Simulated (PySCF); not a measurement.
How long does PBE0 take for CH2F2Na?

CH2F2Na has 6 atoms, and is taken here with a charge of +1 and with spin multiplicity 1. An NMR calculation at the PBE0/pcSseg-1 level (77 basis functions) needed 3.9 s in PySCF, on 1 thread of an Arm Neoverse N1. Every run below took under ten seconds.

Neighbour distances: Na–F 2.38 Å, Na–C 2.96 Å, C–F 1.39 Å, C–H 1.11 Å. NMR calculation, computed with PySCF 2.14.0 (with in-house routines). Settings: pcSseg-1 (77 functions); density fitting. PBE0 took 3.9 s on 1 thread of an Arm Neoverse N1. Result: mean C shielding 59.5 ppm, mean H shielding 24.53 ppm, HOMO–LUMO gap 9.61 eV.

Another geometry was used too. Neighbour distances: Na–F 2.33 to 2.34 Å, Na–C 2.91 Å, C–F 1.37 Å, C–H 1.10 Å. Single point, run with PySCF 2.14.0 (with in-house routines). Settings: def2-TZVP (137 functions); density fitting. ωB97X-D3(BJ) took 2.7 s on 1 thread of an Arm Neoverse V1. Result: energy −401.25082 hartree, HOMO–LUMO gap 13.61 eV.

Each time is the wall time of a single run on a host shared with other jobs, which makes it rough. The results hold for the settings shown, and need not be converged.
